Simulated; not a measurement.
# AlGeSiH6F at 2 levels of theory: results, times and hardware

AlGeSiH6F has 10 atoms, and is taken here as neutral and with spin multiplicity 1. A run at the r²SCAN-D4/def2-SVP level (112 basis functions) needed 1.1 s, on 2 threads of an Intel Xeon 6975P-C (Granite Rapids). Every run below took under ten seconds.

Neighbour distances include: Ge–Si 2.42 Å, Al–Ge 2.58 Å, Si–F 1.63 Å, Si–H 1.47 Å. Single points, computed with an electronic-structure code. Hardware for each run: 2 threads of an Intel Xeon 6975P-C (Granite Rapids).

| Method | Basis | Energy (hartree) | HOMO–LUMO gap (eV) | Wall time | Notes |
| --- | --- | --- | --- | --- | --- |
| r²SCAN-D4 | def2-SVP (112 functions) | −2711.76801 | 3.18 | 1.1 s | no search from other starts |
| HF | STO-3G (47 functions) | −2677.81995 | – | 0.20 s |  |

No cost ratio is given, since the runs differ in settings.

The r²SCAN-D4/def2-SVP run was launched with `dft run input.yaml --threads 2 --pin off --max-ram 4350MiB --events-out events.jsonl --progress --plain --runs-dir runs`.

Each time is the wall time of a single run on a host shared with other jobs, which makes it rough. The times of the program are those of a development build of December 2026. Unless noted, its times include a search for a lower state from other starts. The results hold for the settings shown, and need not be converged.
